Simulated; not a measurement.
# How long does r²SCAN take for CaPt3?

The system is a crystal of composition CaPt3. A run at the r²SCAN level (4 atoms, 12×12×8 k mesh) took 25 s, on 1 thread of an Intel Xeon 6975P-C (Granite Rapids). Every run below took under five minutes.

Cell: 4 atoms, space group P-62m, edges of 4.636, 4.636 and 4.966 Å, angles of 90°, 90° and 120°, 23.11 Å³ per atom. Single points with forces and stress, run with an electronic-structure code. Settings: a 12×12×8 k mesh; no spin polarisation. Each run used 1 thread of an Intel Xeon 6975P-C (Granite Rapids).

| Method | Basis | Gap (eV) | Pressure (GPa) | Largest force (eV/Å) | Wall time | Notes |
| --- | --- | --- | --- | --- | --- | --- |
| PBE | PAW, 420 eV | none | 0.0 | 0.003 | 63 s | also bands on a path, DOS, Bader charges and populations |
| r²SCAN | PAW, 500 eV | none | −2.9 | 0.022 | 25 s |  |

No ratio is drawn from the two times, since the runs differ in settings.

The r²SCAN run was launched with `dft run input.yaml --threads 1 --pin off --max-ram 2560MiB --backend cpu --events-out ev --progress --plain --runs-dir out`.

Times are wall-clock times, each measured once on a host shared with other jobs, which makes it rough. The program was a development build of December 2026, and later builds may differ in speed. Results belong to these settings; their convergence is not shown here.
